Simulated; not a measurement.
How long does RPA@PBE take for CH6AlBO?

CH6AlBO has 10 atoms, and is taken here with a charge of +1 and with spin multiplicity 2. A run at the RPA@PBE/def2-mTZVP level (102 basis functions) took 11 s, on 2 threads of an Arm Neoverse V2. Every run below took under a minute.

Neighbour distances include: Al–B 2.13 Å, C–O 1.41 Å, B–C 1.55 Å, Al–H 1.59 Å. Single points, computed with an electronic-structure code. Settings: unrestricted. Each one ran with 2 threads of an Arm Neoverse V2.

Method   Basis                       Energy (hartree)  Correlation energy (hartree)  Wall time  Notes
B97M-V   STO-3G (30 functions)       −379.12333        –                             9.5 s
RPA@PBE  def2-mTZVP (102 functions)  −383.21639        −0.81702                      11 s       8 frozen orbitals

No ratio is drawn from the two times, since the runs differ in settings.

The RPA@PBE/def2-mTZVP run was launched with:
    dft run in.yaml --threads 2 --pin off --events-out ev --progress --plain --max-ram 4352MiB

Times are wall-clock times, each measured once on a host shared with other jobs, which makes it rough. The program was a development build of December 2026, and later builds may differ in speed. Unless noted, its times include a search for a lower state from other starts. Results belong to these settings; their convergence is not shown here.
